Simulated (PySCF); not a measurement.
# How long does PBE0 take for C4H6F2O2?

C4H6F2O2 (SMILES C=C(OC)OC(F)F) has 14 atoms, and is taken here as neutral and with spin multiplicity 1. An NMR calculation at the PBE0/pcSseg-1 level (166 basis functions) took 17 s in PySCF, on 1 thread of an Arm Neoverse V2. Every run below took under a minute.

Neighbour distances: C–F 1.36 to 1.37 Å, C–O 1.34 to 1.46 Å, C–C 1.30 Å, C–H 1.13 to 1.20 Å. TDDFT calculation with polarisability, computed with PySCF 2.14.0 (with in-house routines). Settings: def2-SVPD (220 functions); density fitting. ωB97X-D (5 singlets and 2 triplets) took 35 s on 1 thread of an Arm Neoverse V2. Result: lowest singlet excitation 6.98 eV, HOMO–LUMO gap 11.28 eV.

The geometry is the same as above. NMR calculation with field gradients, computed with PySCF 2.14.0 (with in-house routines). Settings: pcSseg-1 (166 functions); density fitting. PBE0 took 17 s on 1 thread of an Arm Neoverse V2. Result: mean C shielding 75.6 ppm, mean H shielding 25.42 ppm, HOMO–LUMO gap 7.89 eV.

Each time is the wall time of a single run on a host shared with other jobs, which makes it rough. The results hold for the settings shown, and need not be converged.
